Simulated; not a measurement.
# Cu2Cd3P10: results and run times by method

The system is a crystal of composition Cu2Cd3P10. A run at the HSE06 level (15 atoms, 4×4×4 k mesh) finished in 3.8 min, on one NVIDIA H100 GPU and 2 threads of an AMD EPYC 7R13 (Zen 3).

Cell: 15 atoms, space group R3m, edges of 7.417 Å, angles of 60.1°, 19.30 Å³ per atom. Single points with forces, stress and bands on a path, computed with an electronic-structure code. Settings: a 4×4×4 k mesh; no spin polarisation. Each run used one NVIDIA H100 GPU and 2 threads of an AMD EPYC 7R13 (Zen 3).

| Method | Basis | Gap (eV) | Pressure (GPa) | Largest force (eV/Å) | Wall time | Notes |
| --- | --- | --- | --- | --- | --- | --- |
| PBE | PAW, 420 eV | 0.93 | 1.9 | 0.103 | 6.0 s |  |
| r²SCAN | PAW, 500 eV | 1.16 | 0.0 | 0.004 | 14 s |  |
| HSE06 | PAW, 420 eV | 1.52 | 0.4 | 0.334 | 3.8 min | also fields on a grid |
| PBE0 | PAW, 420 eV | 2.14 | 0.2 | 0.356 | 3.8 min |  |

No ratio to PBE is drawn for r²SCAN, HSE06 or PBE0, since the runs differ in settings. The gap is 0.59 eV wider with HSE06 than with PBE.

Starting cell: 15 atoms, space group R3m, edges of 7.476 Å, angles of 60.1°, 19.75 Å³ per atom. Relaxation of cell and atoms, computed with an electronic-structure code. Settings: plane waves to 500 eV with PAW; a 4×4×4 k mesh; no spin polarisation. r²SCAN took 15 s on one NVIDIA H100 GPU and 2 threads of an AMD EPYC 7R13 (Zen 3). Result: relaxed volume 19.30 Å³/atom, gap 1.16 eV.

Times are wall-clock times, each measured once on a shared host, where other jobs can slow it. Other jobs may have used the GPU too. The times of the program are those of a development build of December 2026. Gaps are read on the k mesh, which can miss the band edges. Results belong to these settings; their convergence is not shown here.
